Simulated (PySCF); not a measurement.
The cost of calculations on CH3Br

CH3Br has 5 atoms, and is taken here as neutral and with spin multiplicity 1. A run at the PBE0-D3(BJ)/def2-QZVP level (222 basis functions) finished in 4.8 s in PySCF, on 1 thread of an Arm Neoverse V1. Every run below took under ten seconds.

Neighbour distances: C–H 1.09 Å. No bond of normal length joins CH3 and Br, which come within 3.32 Å. Single points, computed with PySCF 2.14.0 (with in-house routines). Settings: density fitting. Each one ran with 1 thread of an Arm Neoverse V1.

Method            Basis                         Energy (hartree)  HOMO–LUMO gap (eV)  Dipole (D)  Wall time
BLYP-D3(BJ)       ma-def2-TZVP (105 functions)  −2613.99292       0.32                4.40        4.8 s
OPBE              ma-def2-TZVP (105 functions)  −2614.69696       0.34                4.49        4.7 s
BHandHLYP         ma-def2-TZVP (105 functions)  −2613.91852       3.76                6.27        1.5 s
CAM-B3LYP-D3(BJ)  ma-def2-TZVP (105 functions)  −2614.05659       4.17                5.73        1.9 s
PBE0-D3(BJ)       ma-def2-TZVP (105 functions)  −2613.61027       2.07                5.21        1.5 s
PBE0-D3(BJ)       def2-QZVP (222 functions)     −2613.66571       2.09                5.15        4.8 s

No ratio to BLYP-D3(BJ)/ma-def2-TZVP is drawn for the higher levels, because of different settings or a very short run.

Times are wall-clock times, each measured once on a host shared with other jobs, which makes it rough. The results hold for the settings shown, and need not be converged.
